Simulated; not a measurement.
# Timings for Li63ZnS32: PBEsol and HSE06

The system is a supercell of composition Li63ZnS32. A run at the HSE06 level (96 atoms, 1×1×1 shifted k mesh) took 44 s, on one NVIDIA GB200 GPU and 8 threads of an Arm Neoverse V2. Every run below took under a minute.

Cell: 96 atoms, edges of 11.314 Å, angles of 90°, 15.09 Å³ per atom. Single point with forces, populations and analysis of states, computed with an electronic-structure code. Settings: plane waves to 420 eV with PAW; a 1×1×1 shifted k mesh; spin-polarised; symmetry off. HSE06 took 44 s on one NVIDIA GB200 GPU and 8 threads of an Arm Neoverse V2. Result: largest force 0.245 eV/Å.

At one k point in this cell, the results of HSE06 may be off.

Starting cell: 96 atoms, edges of 11.314 Å, angles of 90°, 15.09 Å³ per atom. Its atoms' positions may differ from those above. Relaxation of the atoms, computed with an electronic-structure code. Further output: populations. Settings: plane waves to 420 eV with PAW; a 1×1×1 shifted k mesh; spin-polarised; symmetry off. PBEsol took 5.4 s on one NVIDIA GB200 GPU and 8 threads of an Arm Neoverse V2. Result: gap 0.31 eV, net moment 1.00 μB.

The HSE06 run was launched with `dft run in.yaml --threads 8 --pin off --max-ram 118750MiB --runs-dir r --events-out ev --progress --plain --backend cuda --devices 0, --max-vram 170GiB`.

Each time is the wall time of a single run on a host shared with other jobs, which makes it rough. Other jobs may have used the GPU too. The program was a development build of December 2026, and later builds may differ in speed. With spin, its times can include a search for a lower state. Gaps lie between the cell's highest filled and lowest empty level on the k mesh. The results hold for the settings shown, and need not be converged.
